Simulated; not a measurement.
The cost of calculations on CH8FNSi2

CH8FNSi2 (SMILES N[SiH2]C(F)[SiH3]) has 13 atoms, and is taken here as neutral and with spin multiplicity 1. A run at the CCSD(T)/def2-TZVPP level (289 basis functions) needed 4.6 min, on 4 threads of an Arm Neoverse V1. Every run below took under five minutes.

Neighbour distances include: Si–N 1.71 Å, Si–C 1.89 to 1.90 Å, C–F 1.41 Å, Si–H 1.48 to 1.49 Å. Single points, run with an electronic-structure code. Each one ran with 4 threads of an Arm Neoverse V1.

Method     Basis                       Energy (hartree)  Correlation energy (hartree)  HOMO–LUMO gap (eV)  Dipole (D)  Wall time  Notes
PBE-D4     def2-TZVPP (289 functions)  −776.09355        –                             5.48                1.07        3.2 s      also forces
r²SCAN-D4  def2-TZVPP (289 functions)  −776.46254        –                             6.12                1.12        6.5 s      also forces
PBE0-D4    def2-TZVPP (289 functions)  −776.16329        –                             7.70                –           4.1 s
ωB97M-V    def2-TZVPP (289 functions)  −776.49160        –                             11.54               1.17        15 s       also forces
ωB97X-V    def2-TZVPP (289 functions)  −776.46117        –                             12.03               –           10 s
B2PLYP     def2-TZVPP (289 functions)  −776.23254        –                             –                   –           7.0 s      13 frozen orbitals
MP2        def2-QZVPP (551 functions)  −775.38219        −0.95679                      –                   –           31 s       13 frozen orbitals
CCSD(T)    def2-TZVPP (289 functions)  −775.37319        −0.97515                      –                   –           4.6 min    13 frozen orbitals

On like hardware and at like settings, r²SCAN-D4/def2-TZVPP took about 2.1 times as long as PBE-D4/def2-TZVPP, and ωB97M-V/def2-TZVPP about 4.6 times. No ratio to PBE-D4/def2-TZVPP is drawn for the other higher levels, since the runs differ in settings.

The CCSD(T)/def2-TZVPP run was launched with:
    dft run in.yaml --threads 4 --pin off --events-out ev --progress --plain --max-ram 10444MiB

Times are wall-clock times, each measured once on a host shared with other jobs, which makes it rough. The times of the program are those of a development build of December 2026. Unless noted, its times include a search for a lower state from other starts. The results hold for the settings shown, and need not be converged.
